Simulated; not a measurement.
What PBE and RPA@PBE cost for CrS2Cl2

CrS2Cl2 has 5 atoms, and is taken here as neutral and with spin multiplicity 1. A run at the RPA@PBE/def2-TZVP level (193 basis functions) finished in 5.0 s, on 4 threads of an Arm Neoverse V1, building on an earlier run. Every run below took under a minute.

Neighbour distances: Cr–Cl 2.11 Å, Cr–S 1.97 Å. Single points, run with an electronic-structure code. Settings: no search from other starts. Hardware for each run: 4 threads of an Arm Neoverse V1.

Method     Basis                      Energy (hartree)  Correlation energy (hartree)  HOMO–LUMO gap (eV)  Wall time  Notes
PBE-D4     def2-TZVP (193 functions)  −2760.55819       –                             1.22                2.9 s      started from an earlier run
revPBE-D4  def2-TZVP (193 functions)  −2761.09191       –                             1.24                2.8 s      started from an earlier run
r²SCAN-D4  def2-TZVP (193 functions)  −2761.32673       –                             1.39                7.5 s      started from an earlier run
HF         6-31G (79 functions)       −2756.91146       –                             7.22                1.7 s
PBE0-D4    def2-TZVP (193 functions)  −2760.61049       –                             3.08                6.0 s      started from an earlier run
ωB97M-V    def2-TZVP (193 functions)  −2761.21903       –                             7.21                15 s       started from an earlier run
ωB97X-V    def2-TZVP (193 functions)  −2760.96304       –                             7.28                13 s       started from an earlier run
B2PLYP     def2-TZVP (193 functions)  −2760.82520       –                             –                   21 s       25 frozen orbitals; started from an earlier run; also forces
RPA@PBE    def2-TZVP (193 functions)  −2759.20258       −2.09730                      –                   5.0 s      25 frozen orbitals; started from an earlier run

No ratio to PBE-D4/def2-TZVP is drawn for the higher levels, because of different settings or a start from an earlier run.

The RPA@PBE/def2-TZVP run was launched with:
    dft run in.yaml --threads 4 --pin off --events-out ev --progress --plain --max-ram 3916MiB

Times are wall-clock times, each measured once on a shared host, where other jobs can slow it. The program was a development build of December 2026, and later builds may differ in speed. Results belong to these settings; their convergence is not shown here.
